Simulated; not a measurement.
# Timings for Na6H6: PBE, CCSD(T) and more

Na6H6 has 12 atoms, and is taken here as neutral and with spin multiplicity 1. A run at the CCSD(T)/def2-SVP level (120 basis functions) needed 50 s, on 4 threads of an Arm Neoverse N1, building on an earlier run. Every run below took under a minute.

Neighbour distances: Na–Na 3.10 to 3.66 Å, Na–H 2.15 to 2.33 Å. Single points, computed with an electronic-structure code. Settings: no search from other starts. Hardware for each run: 4 threads of an Arm Neoverse N1.

| Method | Basis | Energy (hartree) | Correlation energy (hartree) | HOMO–LUMO gap (eV) | Wall time | Notes |
| --- | --- | --- | --- | --- | --- | --- |
| LDA | def2-TZVP (228 functions) | −972.22214 | – | 3.68 | 3.1 s | started from an earlier run |
| PBE-D4 | def2-TZVP (228 functions) | −976.66844 | – | 3.70 | 6.0 s | started from an earlier run |
| r²SCAN-D4 | def2-TZVP (228 functions) | −977.20206 | – | 4.40 | 13 s | started from an earlier run |
| HF | STO-3G (60 functions) | −962.29074 | – | 16.65 | 0.30 s |  |
| PBE0-D4 | def2-TZVP (228 functions) | −976.76534 | – | 5.22 | 10 s | started from an earlier run |
| r²SCANh-D4 | def2-TZVP (228 functions) | −977.18453 | – | 4.93 | 16 s | started from an earlier run |
| MP2 | def2-TZVP (228 functions) | −975.75915 | −1.13845 | – | 7.0 s | 6 frozen orbitals; started from an earlier run |
| RPA@PBE | def2-TZVP (228 functions) | −976.40591 | −1.82785 | – | 16 s | 6 frozen orbitals; started from an earlier run |
| CCSD(T) | def2-SVP (120 functions) | −974.45436 | −0.18864 | – | 50 s | 6 frozen orbitals; started from an earlier run |

No ratio to PBE-D4/def2-TZVP is drawn for the higher levels, because of different settings or a start from an earlier run.

The CCSD(T)/def2-SVP run was launched with `dft run in.yaml --threads 4 --pin off --events-out ev --progress --plain --max-ram 8704MiB`.

Times are wall-clock times, each measured once on a host shared with other jobs, which makes it rough. The times of the program are those of a development build of December 2026. The results hold for the settings shown, and need not be converged.
